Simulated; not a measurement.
# Cu5H5: results and run times by method

Cu5H5 has 10 atoms, and is taken here as neutral and with spin multiplicity 3, which need not be its ground state. A run at the MP2/def2-TZVP level (255 basis functions) took 36 s, on 4 threads of an Arm Neoverse V2, building on an earlier run.

Neighbour distances: Cu–Cu 2.33 to 2.55 Å, Cu–H 1.63 to 1.72 Å. Single points, run with an electronic-structure code. Settings: unrestricted; no search from other starts. Each one ran with 4 threads of an Arm Neoverse V2.

| Method | Basis | Energy (hartree) | Correlation energy (hartree) | Wall time | Notes |
| --- | --- | --- | --- | --- | --- |
| PBE-D4 | def2-TZVP (255 functions) | −8204.49630 | – | 14 s | started from an earlier run |
| r²SCAN-D4 | def2-TZVP (255 functions) | −8205.64762 | – | 33 s | started from an earlier run |
| HF | def2-TZVP (255 functions) | −8197.51704 | – | 31 s | started from an earlier run |
| B3LYP-D4 | 6-31G (145 functions) | −8204.35409 | – | 20 s |  |
| PBE0-D4 | def2-TZVP (255 functions) | −8204.43763 | – | 28 s | started from an earlier run |
| MP2 | def2-TZVP (255 functions) | −8199.76094 | −2.24391 | 36 s | 45 frozen orbitals; started from an earlier run |

No ratio to PBE-D4/def2-TZVP is drawn for the higher levels, because of different settings or a start from an earlier run.

The MP2/def2-TZVP run was launched with `dft run in.yaml --threads 4 --pin off --events-out ev --progress --plain --max-ram 4787MiB`.

Times are wall-clock times, each measured once on a shared host, where other jobs can slow it. The times of the program are those of a development build of December 2026. Results belong to these settings; their convergence is not shown here.
